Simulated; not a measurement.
# TiOF at 10 levels of theory: results, times and hardware

TiOF has 3 atoms, and is taken here with a charge of +1 and with spin multiplicity 7, which need not be its ground state. A run at the CCSDT(Q)/def2-SVP level (59 basis functions) took 45 s, on one NVIDIA H100 GPU and 2 threads of an AMD EPYC 7R13 (Zen 3). Every run below took under five minutes.

Neighbour distances: Ti–F 1.81 Å, Ti–O 2.57 Å. Single points, computed with an electronic-structure code. Settings: def2-SVP (59 functions); unrestricted.

| Method | Energy (hartree) | Correlation energy (hartree) | Wall time | Hardware | Notes |
| --- | --- | --- | --- | --- | --- |
| PBE | −1023.24966 | – | 29 s | 1 thread, AMD EPYC 7R13 (Zen 3) |  |
| r²SCAN | −1023.55025 | – | 93 s | 1 thread, AMD EPYC 7R13 (Zen 3) |  |
| HF | −1022.04909 | – | 11 s | 1 thread, AMD EPYC 7R13 (Zen 3) |  |
| B3LYP | −1023.66157 | – | 25 s | 1 thread, AMD EPYC 7R13 (Zen 3) |  |
| PBE0 | −1023.27821 | – | 42 s | 1 thread, AMD EPYC 7R13 (Zen 3) |  |
| ωB97M-V | −1023.54388 | – | 3.3 min | 1 thread, AMD EPYC 7R13 (Zen 3) |  |
| B2PLYP | −1023.26410 | – | 49 s | 1 thread, AMD EPYC 7R13 (Zen 3) | 11 frozen orbitals |
| RPA@PBE | −1022.56024 | −0.63385 | 24 s | 1 thread, AMD EPYC 7R13 (Zen 3) | 11 frozen orbitals |
| CCSD(T) | −1022.34546 | −0.29637 | 2.4 min | 1 thread, AMD EPYC 7R13 (Zen 3) | 11 frozen orbitals |
| CCSDT(Q) | −1022.34656 | −0.29746 | 45 s | 1 × NVIDIA H100 + 2 threads, AMD EPYC 7R13 (Zen 3) | 11 frozen orbitals |

No ratio to PBE is drawn for the higher levels, because of different hardware or searches for a lower state. CCSDT(Q) lies 1.10 millihartree below CCSD(T).

The CCSDT(Q) run was launched with `dft run in.yaml --threads 2 --pin off --events-out ev --progress --plain --max-ram 16896MiB --backend cuda --devices 0, --max-vram 18GiB`.

Times are wall-clock times, each measured once on a shared host, where other jobs can slow it. Other jobs may have used the GPU too. The times of the program are those of a development build of December 2026. Unless noted, its times include a search for a lower state from other starts. Results belong to these settings; their convergence is not shown here.
